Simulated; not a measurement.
# Timings for HfNH2: PBE, CCSDT(Q) and more

HfNH2 has 4 atoms, and is taken here as neutral and with spin multiplicity 4, which need not be its ground state. A run at the CCSDT(Q)/def2-SVP level (56 basis functions) needed 3.2 min, on 1 thread of an Arm Neoverse V2.

Neighbour distances: Hf–N 2.02 Å, N–H 1.01 Å. Single points, computed with an electronic-structure code. Settings: def2-SVP (56 functions); unrestricted; core potential. Hardware for each run: 1 thread of an Arm Neoverse V2.

| Method | Energy (hartree) | Correlation energy (hartree) | Wall time | Notes |
| --- | --- | --- | --- | --- |
| PBE | −103.75838 | – | 27 s |  |
| revPBE | −103.84571 | – | 30 s |  |
| r²SCAN | −103.79852 | – | 60 s |  |
| HF | −102.96106 | – | 2.8 s |  |
| B3LYP | −103.82121 | – | 6.5 s |  |
| PBE0 | −103.72803 | – | 6.5 s |  |
| ωB97M-V | −103.68848 | – | 67 s |  |
| B2PLYP | −103.56589 | – | 18 s | 5 frozen orbitals |
| MP2 | −103.17814 | −0.21709 | 6.0 s | 5 frozen orbitals; also forces |
| RPA@PBE | −103.32321 | −0.38896 | 38 s | 5 frozen orbitals |
| CCSD(T) | −103.20044 | −0.23939 | 56 s | 5 frozen orbitals |
| CCSDT(Q) | −103.20169 | −0.24063 | 3.2 min | 5 frozen orbitals |

No ratio to PBE is drawn for the higher levels, because of different settings or searches for a lower state. CCSDT(Q) lies 1.25 millihartree below CCSD(T).

The CCSDT(Q) run was launched with `dft run in.yaml --threads 1 --pin off --events-out ev --progress --plain --max-ram 2393MiB`.

Each time is the wall time of a single run on a shared host, where other jobs can slow it. The program was a development build of December 2026, and later builds may differ in speed. Unless noted, its times include a search for a lower state from other starts. The results hold for the settings shown, and need not be converged.
